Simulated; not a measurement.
# Timings for WH6OCl: r²SCAN and B3LYP

WH6OCl has 9 atoms, and is taken here as neutral and with spin multiplicity 2. A geometry optimisation at the B3LYP/def2-SVP level (94 basis functions) finished in 39 s, on 2 threads of an AMD EPYC 9R45 (Zen 5). Every run below took under five minutes.

Neighbour distances at the start: W–O 1.86 Å, W–H 1.69 to 1.72 Å, Cl–H 1.33 Å, O–H 0.97 Å. No bond of normal length joins WH5O and HCl, which come within 2.51 Å. Geometry optimisation, run with an electronic-structure code. Settings: def2-SVP (94 functions); unrestricted; core potential. B3LYP took 39 s on 2 threads of an AMD EPYC 9R45 (Zen 5). Result: energy −605.91139 hartree, dipole 3.33 D.

Neighbour distances at the start: W–O 1.85 Å, W–H 1.69 to 1.71 Å, Cl–H 1.34 Å, O–H 0.97 Å. No bond of normal length joins WH5O and HCl, which come within 1.81 Å. Geometry optimisation, run with an electronic-structure code. Settings: def2-SVP (94 functions); unrestricted; core potential. r²SCAN-D4 took 2.3 min on 4 threads of an Arm Neoverse V1. Result: energy −605.88809 hartree, dipole 1.86 D.

The B3LYP run was launched with `dft run input.yaml --threads 2 --pin off --max-ram 3072MiB --backend cpu --events-out ev --progress --plain --runs-dir out`.

Times are wall-clock times, each measured once on a shared host, where other jobs can slow it. The program was a development build of December 2026, and later builds may differ in speed. Unless noted, its times include a search for a lower state from other starts. Results belong to these settings; their convergence is not shown here.
